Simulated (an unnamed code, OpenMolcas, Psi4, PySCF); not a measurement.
The cost of calculations on C2

C2 has 2 atoms, and is taken here with a charge of −1 and with spin multiplicity 2. A run at the CCSD(T)/aug-cc-pVTZ level (92 basis functions) took 25 s in the unnamed code, on 1 thread of an Arm Neoverse V1.

Neighbour distances: C–C 1.25 Å. Single points, run with the unnamed code. Settings: aug-cc-pVTZ (92 functions); unrestricted. Hardware for each run: 1 thread of an Arm Neoverse V1.

Method    Energy (hartree)  Correlation energy (hartree)  Wall time  Notes
BLYP      −76.05248         –                             5.4 s
PBE       −75.96845         –                             4.8 s
r²SCAN    −76.01792         –                             12 s
HF        −75.58812         –                             6.0 s
B3LYP     −76.06829         –                             3.9 s
HSE06     −75.95684         –                             4.2 s
ωB97M-V   −76.03359         –                             87 s
PBE-QIDH  −75.93518         –                             10 s       2 frozen orbitals
MP2       −75.84711         −0.25899                      12 s       2 frozen orbitals
RPA@PBE   −76.04465         −0.49504                      9.6 s      2 frozen orbitals
CCSD(T)   −75.88014         −0.29202                      25 s       2 frozen orbitals

No ratio to PBE is drawn for the higher levels, because of different settings or searches for a lower state. The highest filled level lies above zero in at least one run, where the extra charge is then held only by the finite basis. MP2 gives 89 % of the correlation energy of CCSD(T). The T1 diagnostic reaches 0.065, so coupled cluster is less dependable here than usual.

The geometry is the same as above. Single points, run with Psi4 1.11. Settings: aug-cc-pVTZ (92 functions); unrestricted. Each run used 1 thread of an Intel Xeon at 2.5 GHz (Skylake/Cascade Lake).

Method   Energy (hartree)  Correlation energy (hartree)  Notes
PBE      −75.96845         –                             also forces
r²SCAN   −76.01792         –                             also forces
HF       −75.56863         –                             also forces
ωB97M-V  −76.03346         –
B2PLYP   −76.00481         –                             2 frozen orbitals; density fitting for correlation
MP2      −75.87920         −0.31057                      2 frozen orbitals
MP3      −75.87399         −0.30536                      2 frozen orbitals
CCSD(T)  −75.90250         −0.33387                      2 frozen orbitals

The highest filled level lies above zero in at least one run, where the extra charge is then held only by the finite basis. MP2 gives 93 % of the correlation energy of CCSD(T).

The geometry is the same as above. Single points, computed with PySCF 2.14.0. Settings: aug-cc-pVTZ (92 functions); unrestricted. Hardware for each run: 1 thread of an Arm Neoverse V1.

Method   Energy (hartree)  Correlation energy (hartree)  Notes
PBE      −75.96845         –
r²SCAN   −76.01792         –
B3LYP    −76.06829         –
B2PLYP   −76.00481         –                             2 frozen orbitals
CCSD(T)  −75.90250         −0.33387                      2 frozen orbitals

The highest filled level lies above zero in at least one run, where the extra charge is then held only by the finite basis.

The geometry is the same as above. Single points, computed with OpenMolcas 26.06. Settings: aug-cc-pVTZ (92 functions). Hardware for each run: 1 thread of an Arm Neoverse V1.

Method   Energy (hartree)  Notes
PBE      −75.96845         unrestricted
r²SCAN   −76.01792         unrestricted
HF       −75.56863         unrestricted
B3LYP    −76.06829         unrestricted
CCSD(T)  −75.90265         2 frozen orbitals; restricted open-shell

The highest filled level lies above zero in at least one run, where the extra charge is then held only by the finite basis.

The CCSD(T) (unnamed code) run was launched with:
    dft run job.yaml --threads 1 --pin off --max-ram 3480MiB --events-out events.jsonl --progress --plain --runs-dir runs

Times are wall-clock times, each measured once on a host shared with other jobs, which makes it rough. The times of the unnamed code are those of a development build of December 2026. Unless noted, its times include a search for a lower state from other starts. The results hold for the settings shown, and need not be converged.
